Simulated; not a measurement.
The cost of calculations on GaAl36C3N36H9

The system is a slab of composition GaAl36C3N36H9. A run at the HSE06-D3(BJ) level (85 atoms, 1×1×1 k mesh) needed 81 s, on 8 threads of an Arm Neoverse V2. Every run below took under five minutes.

Cell: 85 atoms, edges of 9.336, 9.964 and 21.788 Å, angles of 90°. Single points, run with an electronic-structure code. Settings: a 1×1×1 k mesh; no spin polarisation.

Method        Basis        Gap (eV)  Largest force (eV/Å)  Wall time  Hardware                                            Notes
LDA           PAW, 420 eV  1.55      2.818                 4.7 s      1 × NVIDIA H100 + 4 threads, AMD EPYC 7R13 (Zen 3)  also forces
PBE           PAW, 420 eV  1.54      2.515                 5.1 s      1 × NVIDIA H100 + 4 threads, AMD EPYC 7R13 (Zen 3)  also forces
r²SCAN        PAW, 500 eV  1.90      2.908                 4.5 s      1 × NVIDIA H100 + 4 threads, AMD EPYC 7R13 (Zen 3)  also forces
HSE06-D3(BJ)  PAW, 420 eV  2.60      –                     81 s       8 threads, Arm Neoverse V2
HSE06-D3(BJ)  PAW, 420 eV  2.60      –                     13 s       1 × NVIDIA H100 + 4 threads, AMD EPYC 7R13 (Zen 3)

No ratio to PBE is drawn for r²SCAN, HSE06-D3(BJ) (CPU) or HSE06-D3(BJ) (GPU), since the runs differ in hardware or settings. From PBE to HSE06-D3(BJ) (CPU) the gap goes from 1.54 to 2.60 eV. The forces show that the atoms are well away from equilibrium.

The HSE06-D3(BJ) (CPU) run was launched with:
    dft run input.yaml --threads 8 --pin off --max-ram 15360MiB --backend cpu --events-out ev --progress --plain --runs-dir out

Times are wall-clock times, each measured once on a shared host, where other jobs can slow it. Other jobs may have used the GPU too. The times of the program are those of a development build of December 2026. Gaps lie between the cell's highest filled and lowest empty level on the k mesh. Results belong to these settings; their convergence is not shown here.
